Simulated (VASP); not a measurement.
# KGaGeH at 2 levels of theory: results, times and hardware

The system is a crystal of composition KGaGeH. A relaxation of cell and atoms at the r²SCAN level (4 atoms, 5×5×4 k mesh) took 40 min in VASP, with 1 MPI rank on an Intel Xeon.

Starting cell: 4 atoms, space group P3m1, edges of 4.305, 4.305 and 5.275 Å, angles of 90°, 90° and 120°, 21.16 Å³ per atom. Relaxations of cell and atoms, computed with VASP 6.6.1. Settings: a 5×5×4 k mesh; no spin polarisation.

| Method | Basis | Relaxed volume (Å³/atom) | Gap (eV) | Wall time | Hardware |
| --- | --- | --- | --- | --- | --- |
| PBEsol | PAW (Ga_d, Ge_d, H, K_sv), 500 eV | 20.78 | none | 18 min | 1 MPI rank, AMD EPYC (Zen 5) |
| r²SCAN | PAW (Ga_d, Ge_d, H, K_sv), 550 eV | 21.31 | none | 40 min | 1 MPI rank, Intel Xeon |

No cost ratio is given, since the runs differ in hardware and settings. The time of r²SCAN includes a first relaxation with PBE, which took 8.3 min.

Each step of the r²SCAN run was launched with `mpirun -np 1 vasp_std > vasp.out`.

Each time is the wall time of a single run on a host shared with other jobs, which makes it rough. Results belong to these settings; their convergence is not shown here.
